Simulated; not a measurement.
Timings for C4H4O2Se: HF and r²SCAN

C4H4O2Se (SMILES CC1=CO1.O=C=[Se]) has 11 atoms, and is taken here as neutral and with spin multiplicity 1. A run at the r²SCAN-D4/def2-SVP level (136 basis functions) finished in 1.7 s, on 4 threads of an Arm Neoverse V1. Every run below took under ten seconds.

Neighbour distances: C–Se 1.66 Å, C–O 1.16 to 1.50 Å, C–C 1.28 to 1.45 Å, C–H 1.05 to 1.09 Å. No bond of normal length joins C3H4O and COSe, which come within 2.58 Å. Single points, run with an electronic-structure code. Each one ran with 4 threads of an Arm Neoverse V1.

Method     Basis                     Energy (hartree)  Wall time  Notes
r²SCAN-D4  def2-SVP (136 functions)  −2705.99598       1.7 s      no search from other starts
HF         STO-3G (52 functions)     −2673.00139       0.24 s

No cost ratio is given, since the runs differ in settings.

The r²SCAN-D4/def2-SVP run was launched with:
    dft run input.yaml --threads 4 --pin off --max-ram 7830MiB --events-out events.jsonl --progress --plain --runs-dir runs

Each time is the wall time of a single run on a host shared with other jobs, which makes it rough. The times of the program are those of a development build of December 2026. Unless noted, its times include a search for a lower state from other starts. The results hold for the settings shown, and need not be converged.
